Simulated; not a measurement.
# C5H9OS: results and run times by method

C5H9OS (SMILES CC1CC(=O)[S+]1C) has 16 atoms, and is taken here with a charge of +1 and with spin multiplicity 1. A run at the CCSD(T)/def2-SVP level (147 basis functions) finished in 29 s, on 4 threads of an Arm Neoverse V2.

Neighbour distances: C–S 1.82 to 2.09 Å, C–O 1.17 Å, C–C 1.50 to 1.55 Å, C–H 1.11 Å. Single points, run with an electronic-structure code. Each run used 4 threads of an Arm Neoverse V2.

| Method | Basis | Energy (hartree) | Correlation energy (hartree) | Wall time | Notes |
| --- | --- | --- | --- | --- | --- |
| MP2 | def2-TZVPP (354 functions) | −668.05291 | −1.24544 | 9.3 s | 11 frozen orbitals |
| CCSD(T) | def2-SVP (147 functions) | −667.47277 | −1.11540 | 29 s | 11 frozen orbitals |

No cost ratio is given, since the runs differ in settings.

Another geometry was used too. Neighbour distances: C–S 1.81 to 1.97 Å, C–O 1.16 Å, C–C 1.47 to 1.53 Å, C–H 1.08 to 1.09 Å. Single point, computed with an electronic-structure code. Settings: def2-SVP (147 functions); no search from other starts. r²SCAN-D4 took 1.9 s on 4 threads of an Arm Neoverse V2. Result: energy −668.57179 hartree.

The CCSD(T)/def2-SVP run was launched with `dft run input.yaml --threads 4 --pin off --max-ram 7830MiB --events-out events.jsonl --progress --plain --runs-dir runs`.

Each time is the wall time of a single run on a shared host, where other jobs can slow it. The program was a development build of December 2026, and later builds may differ in speed. Unless noted, its times include a search for a lower state from other starts. Results belong to these settings; their convergence is not shown here.
